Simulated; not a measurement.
# C2H6Te: results and run times by method

C2H6Te (SMILES C[CH-][TeH2+]) has 9 atoms, and is taken here as neutral and with spin multiplicity 1. A run at the CCSD(T)/def2-TZVP level (148 basis functions) needed 46 s, on 2 threads of an Arm Neoverse V1. Every run below took under a minute.

Neighbour distances: C–Te 2.05 Å, C–C 1.51 Å, Te–H 1.65 to 1.77 Å, C–H 1.09 Å. Single points, computed with an electronic-structure code. Each one ran with 2 threads of an Arm Neoverse V1.

| Method | Basis | Energy (hartree) | Wall time | Notes |
| --- | --- | --- | --- | --- |
| r²SCAN-D4 | def2-SVP (84 functions) | −347.70388 | 1.4 s | no search from other starts; core potential |
| HF | STO-3G (43 functions) | −6625.21683 | 0.28 s |  |

No ratio is drawn from the two times, since the runs differ in settings.

Another geometry was used too. Neighbour distances: C–Te 2.01 Å, C–C 1.50 Å, Te–H 1.69 to 1.76 Å, C–H 1.10 to 1.11 Å. Single point, computed with an electronic-structure code. Settings: def2-TZVP (148 functions); core potential. CCSD(T) (6 frozen orbitals) took 46 s on 2 threads of an Arm Neoverse V1. Result: energy −346.97743 hartree, correlation energy −0.86102 hartree.

The CCSD(T)/def2-TZVP run was launched with `dft run input.yaml --threads 2 --pin off --max-ram 4350MiB --events-out events.jsonl --progress --plain --runs-dir runs`.

Times are wall-clock times, each measured once on a host shared with other jobs, which makes it rough. The times of the program are those of a development build of December 2026. Unless noted, its times include a search for a lower state from other starts. Results belong to these settings; their convergence is not shown here.
